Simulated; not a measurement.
# The cost of calculations on CdGa26As26

The system is a supercell of composition CdGa26As26 with a charge of −1 per cell. A run at the HSE06 level (53 atoms, 1×1×1 shifted k mesh) took 2.3 min, on one NVIDIA H100 GPU and 2 threads of an AMD EPYC 7R13 (Zen 3), building on an earlier run. Every run below took under five minutes.

Cell: 53 atoms, edges of 12.017 Å, angles of 60°, 23.15 Å³ per atom. Single points with forces, computed with an electronic-structure code. Settings: spin-polarised; total moment held. Hardware for each run: one NVIDIA H100 GPU and 2 threads of an AMD EPYC 7R13 (Zen 3).

| Method | Basis | k mesh | Gap (eV) | Largest force (eV/Å) | Net moment (μB) | Wall time | Notes |
| --- | --- | --- | --- | --- | --- | --- | --- |
| r²SCAN | PAW (an earlier set), 500 eV | 2×2×2 shifted | none | 0.248 | 1.00 | 15 s |  |
| HSE06 | PAW (an earlier set), 420 eV | 1×1×1 shifted | – | 0.552 | – | 2.3 min | started from an earlier run; also populations, field gradients and analysis of states |

No ratio is drawn from the two times, since the runs differ in settings. At one k point in this cell, the results of HSE06 may be off.

Each time is the wall time of a single run on a shared host, where other jobs can slow it. Other jobs may have used the GPU too. The times of the program are those of a development build of December 2026. With spin, its times can include a search for a lower state. The results hold for the settings shown, and need not be converged.
